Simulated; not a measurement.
# How long does CCSD(T) take for CH7NOSi3?

CH7NOSi3 (SMILES N#C[SiH]([SiH3])[SiH2]O) has 13 atoms, and is taken here as neutral and with spin multiplicity 1. A run at the CCSD(T)/def2-SVP level (131 basis functions) finished in 7.2 s, on 2 threads of an Intel Xeon 6975P-C (Granite Rapids). Every run below took under ten seconds.

Neighbour distances include: Si–Si 2.34 to 2.35 Å, Si–O 1.67 Å, Si–C 1.86 Å, C–N 1.16 Å. Single points, run with an electronic-structure code. Hardware for each run: 2 threads of an Intel Xeon 6975P-C (Granite Rapids).
- MP2 (def2-TZVPP, 317 functions; 18 frozen orbitals): 8.1 s; energy −1039.14563 hartree, correlation energy −0.94378 hartree
- CCSD(T) (def2-SVP, 131 functions; 18 frozen orbitals): 7.2 s; energy −1038.52959 hartree, correlation energy −0.84821 hartree

No cost ratio is given, since the runs differ in settings.

Another geometry was used too. Neighbour distances include: Si–Si 2.31 to 2.33 Å, Si–O 1.63 Å, Si–C 1.87 Å, C–N 1.15 Å. Single point, run with an electronic-structure code. Settings: def2-SVP (131 functions); no search from other starts. r²SCAN-D4 took 1.4 s on 2 threads of an Intel Xeon 6975P-C (Granite Rapids). Result: energy −1040.20641 hartree, HOMO–LUMO gap 5.88 eV.

The CCSD(T)/def2-SVP run was launched with `dft run input.yaml --threads 2 --pin off --max-ram 5220MiB --events-out events.jsonl --progress --plain --runs-dir runs`.

Each time is the wall time of a single run on a shared host, where other jobs can slow it. The program was a development build of December 2026, and later builds may differ in speed. Unless noted, its times include a search for a lower state from other starts. The results hold for the settings shown, and need not be converged.
